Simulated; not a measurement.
# TiH3O3F at 2 levels of theory: results, times and hardware

TiH3O3F has 8 atoms, and is taken here as neutral and with spin multiplicity 3, which need not be its ground state. A run at the r²SCAN-D4/def2-SVP level (102 basis functions) took 2.6 s, on 2 threads of an Intel Xeon 6975P-C (Granite Rapids).

Neighbour distances: Ti–F 1.75 Å, Ti–O 1.69 to 1.83 Å, Ti–H 1.70 Å, O–H 0.96 Å. Single points, run with an electronic-structure code. Settings: unrestricted. Each one ran with 2 threads of an Intel Xeon 6975P-C (Granite Rapids).
- r²SCAN-D4 (def2-SVP, 102 functions; no search from other starts): 2.6 s; energy −1176.27951 hartree
- HF (STO-3G, 41 functions): 1.1 s; energy −1161.25100 hartree

No cost ratio is given, since the runs differ in settings.

The r²SCAN-D4/def2-SVP run was launched with `dft run input.yaml --threads 2 --pin off --max-ram 5220MiB --events-out events.jsonl --progress --plain --runs-dir runs`.

Times are wall-clock times, each measured once on a host shared with other jobs, which makes it rough. The times of the program are those of a development build of December 2026. Unless noted, its times include a search for a lower state from other starts. Results belong to these settings; their convergence is not shown here.
